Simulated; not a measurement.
# How long does r²SCAN take for AlSiNH4Br?

AlSiNH4Br has 8 atoms, and is taken here as neutral and with spin multiplicity 2. A run at the r²SCAN-D4/def2-SVP level (102 basis functions) finished in 4.5 s, on 2 threads of an Arm Neoverse V1.

Neighbour distances include: Al–Br 2.27 Å, Al–Si 2.48 Å, Si–N 1.71 Å, Al–N 1.87 Å. No bond of normal length joins AlSiNH2Br, H and H, which come within 0.84 Å. Single points, computed with an electronic-structure code. Settings: unrestricted. Each run used 2 threads of an Arm Neoverse V1.
- r²SCAN-D4 (def2-SVP, 102 functions; no search from other starts): 4.5 s; energy −3162.63439 hartree
- HF (STO-3G, 45 functions): 0.64 s; energy −3125.32076 hartree

No cost ratio is given, since the runs differ in settings.

The r²SCAN-D4/def2-SVP run was launched with `dft run input.yaml --threads 2 --pin off --max-ram 4350MiB --events-out events.jsonl --progress --plain --runs-dir runs`.

Each time is the wall time of a single run on a host shared with other jobs, which makes it rough. The program was a development build of December 2026, and later builds may differ in speed. Unless noted, its times include a search for a lower state from other starts. The results hold for the settings shown, and need not be converged.
